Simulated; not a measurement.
KBi2: results and run times by method

KBi2 has 3 atoms, and is taken here with a charge of +1 and with spin multiplicity 3, which need not be its ground state. A run at the PBE0-D4/def2-TZVP level (133 basis functions) finished in 16 s, on 4 threads of an Intel Xeon at 2.7 GHz.

Neighbour distances: Bi–Bi 2.75 Å, K–Bi 3.48 to 3.50 Å. Single points, computed with an electronic-structure code. Settings: def2-TZVP (133 functions); unrestricted; no search from other starts; core potential. Each one ran with 4 threads of an Intel Xeon at 2.7 GHz.

Method     Energy (hartree)  Wall time  Notes
PBE-D4     −1028.87699       5.5 s      started from an earlier run
r²SCAN-D4  −1029.20254       20 s       started from an earlier run
PBE0-D4    −1028.87249       16 s

No ratio to PBE-D4 is drawn for r²SCAN-D4 or PBE0-D4, because of different settings or a start from an earlier run.

The PBE0-D4 run was launched with:
    dft run in.yaml --threads 4 --pin off --events-out ev --progress --plain --max-ram 3916MiB

Each time is the wall time of a single run on a shared host, where other jobs can slow it. The times of the program are those of a development build of December 2026. The results hold for the settings shown, and need not be converged.
